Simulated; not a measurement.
# What PBE and RPA@PBE cost for Rb3Br4

Rb3Br4 has 7 atoms, and is taken here with a charge of −1 and with spin multiplicity 1. A run at the RPA@PBE/def2-TZVPD level (327 basis functions) needed 30 s, on 4 threads of an Arm Neoverse V2, building on an earlier run. Every run below took under a minute.

Neighbour distances: Rb–Rb 4.40 to 4.69 Å, Rb–Br 3.18 to 3.51 Å. Single points, run with an electronic-structure code. Settings: def2-TZVPD (327 functions); no search from other starts; core potential; started from an earlier run. Each one ran with 4 threads of an Arm Neoverse V2.

| Method | Energy (hartree) | Correlation energy (hartree) | HOMO–LUMO gap (eV) | Wall time | Notes |
| --- | --- | --- | --- | --- | --- |
| PBE-D4 | −10367.84398 | – | 1.79 | 14 s | also forces |
| r²SCAN-D4 | −10369.39322 | – | 2.62 | 18 s |  |
| LC-ωPBE | −10368.07266 | – | 6.76 | 14 s |  |
| PBE0-D4 | −10368.21099 | – | 3.38 | 19 s |  |
| r²SCANh-D4 | −10369.37651 | – | 3.13 | 28 s |  |
| MP2 | −10362.92209 | −1.35070 | – | 18 s | 36 frozen orbitals |
| RPA@PBE | −10363.51907 | −2.01117 | – | 30 s | 36 frozen orbitals |

No ratio to PBE-D4 is drawn for the higher levels, since the runs differ in settings.

The RPA@PBE run was launched with `dft run in.yaml --threads 4 --pin off --events-out ev --progress --plain --max-ram 4787MiB`.

Times are wall-clock times, each measured once on a host shared with other jobs, which makes it rough. The times of the program are those of a development build of December 2026. The results hold for the settings shown, and need not be converged.
